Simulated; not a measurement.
# How long does CCSD(T) take for Al2B?

Al2B has 3 atoms, and is taken here with a charge of +1 and with spin multiplicity 1. A run at the CCSD(T)/def2-TZVPP level (115 basis functions) finished in 4.4 s, on 4 threads of an Arm Neoverse V2, building on an earlier run.

Neighbour distances: Al–Al 2.53 Å, Al–B 2.03 Å. Single points, run with an electronic-structure code. Settings: no search from other starts; started from an earlier run. Hardware for each run: 4 threads of an Arm Neoverse V2.

| Method | Basis | Energy (hartree) | Correlation energy (hartree) | HOMO–LUMO gap (eV) | Wall time | Notes |
| --- | --- | --- | --- | --- | --- | --- |
| BLYP-D4 | def2-TZVP (105 functions) | −509.31739 | – | 0.17 | 0.50 s |  |
| PBE-D4 | def2-TZVP (105 functions) | −508.99822 | – | 0.20 | 0.50 s |  |
| r²SCAN-D4 | def2-TZVP (105 functions) | −509.21905 | – | 0.40 | 1.2 s | also forces |
| HF | def2-TZVP (105 functions) | −508.09962 | – | 6.76 | 0.45 s |  |
| CAM-B3LYP-D4 | def2-TZVP (105 functions) | −509.26357 | – | 4.03 | 1.2 s |  |
| LC-ωPBE | def2-TZVP (105 functions) | −509.04692 | – | 6.26 | 1.2 s |  |
| ωB97M-V | def2-TZVP (105 functions) | −509.25294 | – | 5.64 | 4.2 s |  |
| MP2 | def2-TZVP (105 functions) | −508.31578 | −0.21615 | – | 0.50 s | 11 frozen orbitals |
| RPA@PBE | def2-TZVP (105 functions) | −508.46714 | −0.39764 | – | 1.1 s | 11 frozen orbitals |
| CCSD(T) | def2-TZVPP (115 functions) | −508.35676 | −0.25696 | – | 4.4 s | 11 frozen orbitals |

No ratio to PBE-D4/def2-TZVP is drawn for the higher levels, because of different settings or a start from an earlier run.

The CCSD(T)/def2-TZVPP run was launched with `dft run in.yaml --threads 4 --pin off --events-out ev --progress --plain --max-ram 3916MiB`.

Times are wall-clock times, each measured once on a shared host, where other jobs can slow it. The times of the program are those of a development build of December 2026. Results belong to these settings; their convergence is not shown here.
